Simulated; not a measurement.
# Timings for Mg3Se3: PBE, MP2 and more

Mg3Se3 has 6 atoms, and is taken here as neutral and with spin multiplicity 5, which need not be its ground state. A run at the MP2/def2-TZVP level (240 basis functions) took 18 s, on 4 threads of an Arm Neoverse V2, building on an earlier run.

Neighbour distances: Mg–Se 2.46 to 2.73 Å, Mg–Mg 3.41 Å. Single points, run with an electronic-structure code. Settings: unrestricted; no search from other starts. Each one ran with 4 threads of an Arm Neoverse V2.

| Method | Basis | Energy (hartree) | Correlation energy (hartree) | Wall time | Notes |
| --- | --- | --- | --- | --- | --- |
| BLYP-D4 | def2-TZVP (240 functions) | −7805.18973 | – | 7.0 s | started from an earlier run |
| PBE-D4 | def2-TZVP (240 functions) | −7803.61136 | – | 7.5 s | started from an earlier run |
| r²SCAN-D4 | def2-TZVP (240 functions) | −7804.95018 | – | 19 s | started from an earlier run |
| HF | 6-31G (120 functions) | −7797.41111 | – | 3.3 s |  |
| B3LYP-D4 | 6-31G (120 functions) | −7804.06185 | – | 4.9 s |  |
| BHLYP-D4 | def2-TZVP (240 functions) | −7805.02346 | – | 18 s | started from an earlier run |
| PBE0-D4 | def2-TZVP (240 functions) | −7803.89295 | – | 15 s | started from an earlier run |
| MP2 | def2-TZVP (240 functions) | −7799.87104 | −1.31891 | 18 s | 30 frozen orbitals; started from an earlier run |

On like hardware and at like settings, B3LYP-D4/6-31G took about 1.5 times as long as HF/6-31G. No ratio to HF/6-31G is drawn for BHLYP-D4/def2-TZVP, PBE0-D4/def2-TZVP or MP2/def2-TZVP, since the runs differ in settings.

The MP2/def2-TZVP run was launched with `dft run in.yaml --threads 4 --pin off --events-out ev --progress --plain --max-ram 4787MiB`.

Times are wall-clock times, each measured once on a host shared with other jobs, which makes it rough. The program was a development build of December 2026, and later builds may differ in speed. The results hold for the settings shown, and need not be converged.
